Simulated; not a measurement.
# C2H6FInO at 11 levels of theory: results, times and hardware

C2H6FInO (SMILES C[O][In]([CH3])[F]) has 11 atoms, and is taken here as neutral and with spin multiplicity 1. A run at the CCSD(T)/def2-TZVPP level (258 basis functions) needed 5.6 min, on 4 threads of an Arm Neoverse V2. Every run below took under ten minutes.

Neighbour distances include: In–F 1.96 Å, In–O 1.97 Å, In–C 2.12 Å, C–O 1.41 Å. Single points, run with an electronic-structure code. Settings: core potential. Hardware for each run: 4 threads of an Arm Neoverse V2.

| Method | Basis | Energy (hartree) | Correlation energy (hartree) | HOMO–LUMO gap (eV) | Dipole (D) | Wall time | Notes |
| --- | --- | --- | --- | --- | --- | --- | --- |
| LDA | def2-TZVPP (258 functions) | −442.91714 | – | 3.84 | – | 1.3 s |  |
| revPBE-D4 | def2-TZVPP (258 functions) | −445.15596 | – | 3.98 | – | 2.0 s |  |
| B97M-V | def2-TZVPP (258 functions) | −445.11200 | – | 4.38 | – | 11 s |  |
| r²SCAN-D4 | def2-TZVPP (258 functions) | −445.11464 | – | 4.49 | 2.91 | 5.0 s | also forces |
| CAM-B3LYP-D4 | def2-TZVPP (258 functions) | −445.06272 | – | 8.68 | – | 3.6 s |  |
| HSE06-D4 | def2-TZVPP (258 functions) | −444.88309 | – | 5.54 | – | 3.2 s |  |
| PBE0-D4 | def2-TZVPP (258 functions) | −444.89721 | – | 6.31 | – | 3.1 s |  |
| B2PLYP | def2-TZVPP (258 functions) | −444.78003 | – | – | – | 6.0 s | 8 frozen orbitals |
| MP2 | def2-QZVPP (490 functions) | −444.28325 | −1.39016 | – | – | 23 s | 8 frozen orbitals |
| RPA@PBE | def2-TZVPP (258 functions) | −444.54875 | −1.74624 | – | – | 10 s | 8 frozen orbitals |
| CCSD(T) | def2-TZVPP (258 functions) | −444.07052 | −1.19187 | – | – | 5.6 min | 8 frozen orbitals |

On like hardware and at like settings, B2PLYP/def2-TZVPP took about 4.6 times as long as LDA/def2-TZVPP, RPA@PBE/def2-TZVPP about 7.7 times and CCSD(T)/def2-TZVPP about 260 times. No ratio to LDA/def2-TZVPP is drawn for r²SCAN-D4/def2-TZVPP or MP2/def2-QZVPP, since the runs differ in settings.

The CCSD(T)/def2-TZVPP run was launched with `dft run in.yaml --threads 4 --pin off --events-out ev --progress --plain --max-ram 10444MiB`.

Each time is the wall time of a single run on a host shared with other jobs, which makes it rough. The times of the program are those of a development build of December 2026. Unless noted, its times include a search for a lower state from other starts. The results hold for the settings shown, and need not be converged.
